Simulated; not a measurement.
C5H12O: results and run times by method

C5H12O has 18 atoms, and is taken here with a charge of +1 and with spin multiplicity 2. A run at the CCSD(T)/def2-TZVPP level (354 basis functions) needed 97 s, on one NVIDIA H100 GPU and 2 threads of an AMD EPYC 7R13 (Zen 3).

Neighbour distances: C–O 1.40 to 1.43 Å, C–C 1.52 Å, C–H 1.09 to 1.10 Å. Single points, run with an electronic-structure code. Settings: unrestricted. Hardware for each run: one NVIDIA H100 GPU and 2 threads of an AMD EPYC 7R13 (Zen 3).

Method     Basis                       Energy (hartree)  Correlation energy (hartree)  Wall time  Notes
PBE-D4     def2-TZVPP (354 functions)  −272.38976        –                             4.7 s
r²SCAN-D4  def2-TZVPP (354 functions)  −272.58203        –                             4.6 s
B3LYP-D4   def2-TZVPP (354 functions)  −272.76530        –                             3.4 s
PBE0-D4    def2-TZVPP (354 functions)  −272.41860        –                             3.4 s
ωB97M-V    def2-TZVPP (354 functions)  −272.58831        –                             7.0 s
B2PLYP     def2-TZVPP (354 functions)  −272.48645        –                             7.5 s      6 frozen orbitals
MP2        def2-QZVPP (702 functions)  −272.12485        −1.13578                      8.0 s      6 frozen orbitals
CCSD(T)    def2-TZVPP (354 functions)  −272.16205        −1.18584                      97 s       6 frozen orbitals

No ratio to PBE-D4/def2-TZVPP is drawn for the higher levels, because of different settings or searches for a lower state.

The CCSD(T)/def2-TZVPP run was launched with:
    dft run in.yaml --threads 2 --pin off --events-out ev --progress --plain --max-ram 22528MiB --backend cuda --devices 0, --max-vram 18GiB

Each time is the wall time of a single run on a host shared with other jobs, which makes it rough. Other jobs may have used the GPU too. The program was a development build of December 2026, and later builds may differ in speed. Unless noted, its times include a search for a lower state from other starts. The results hold for the settings shown, and need not be converged.
